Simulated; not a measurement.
Timings for AlSi3H8F: BLYP, CCSD(T) and more

AlSi3H8F (SMILES F[SiH]([AlH2])[SiH2][SiH3]) has 13 atoms, and is taken here as neutral and with spin multiplicity 1. A run at the CCSD(T)/def2-TZVPP level (311 basis functions) took 16 min, on 4 threads of an Arm Neoverse V1.

Neighbour distances include: Si–Si 2.34 to 2.35 Å, Al–Si 2.47 Å, Si–F 1.62 Å, Si–H 1.48 to 1.53 Å. Single points, run with an electronic-structure code. Hardware for each run: 4 threads of an Arm Neoverse V1.

Method     Basis                       Energy (hartree)  Correlation energy (hartree)  HOMO–LUMO gap (eV)  Dipole (D)  Wall time  Notes
BLYP-D4    def2-TZVPP (311 functions)  −1215.66918       –                             3.86                –           3.5 s
revPBE-D4  def2-TZVPP (311 functions)  −1215.43568       –                             3.86                –           3.5 s
B97M-V     def2-TZVPP (311 functions)  −1215.36834       –                             4.23                –           17 s
r²SCAN-D4  def2-TZVPP (311 functions)  −1215.52701       –                             4.29                1.83        8.0 s      also forces
BHLYP-D4   def2-TZVPP (311 functions)  −1215.65571       –                             7.46                –           6.5 s
HSE06-D4   def2-TZVPP (311 functions)  −1215.07340       –                             4.87                –           7.0 s
PBE0-D4    def2-TZVPP (311 functions)  −1215.10487       –                             5.63                –           6.5 s
B2PLYP     def2-TZVPP (311 functions)  −1215.12951       –                             –                   –           10 s       21 frozen orbitals
MP2        def2-QZVPP (577 functions)  −1213.73489       −0.76739                      –                   –           39 s       21 frozen orbitals
RPA@PBE    def2-TZVPP (311 functions)  −1214.14899       −1.30382                      –                   –           8.5 s      21 frozen orbitals
CCSD(T)    def2-TZVPP (311 functions)  −1213.73955       −0.81082                      –                   –           16 min     21 frozen orbitals

With matching settings and hardware, B2PLYP/def2-TZVPP took about 2.9 times as long as BLYP-D4/def2-TZVPP, RPA@PBE/def2-TZVPP about 2.4 times and CCSD(T)/def2-TZVPP about 270 times. No ratio to BLYP-D4/def2-TZVPP is drawn for r²SCAN-D4/def2-TZVPP or MP2/def2-QZVPP, since the runs differ in settings.

The CCSD(T)/def2-TZVPP run was launched with:
    dft run in.yaml --threads 4 --pin off --events-out ev --progress --plain --max-ram 10444MiB

Times are wall-clock times, each measured once on a host shared with other jobs, which makes it rough. The times of the program are those of a development build of December 2026. Unless noted, its times include a search for a lower state from other starts. Results belong to these settings; their convergence is not shown here.
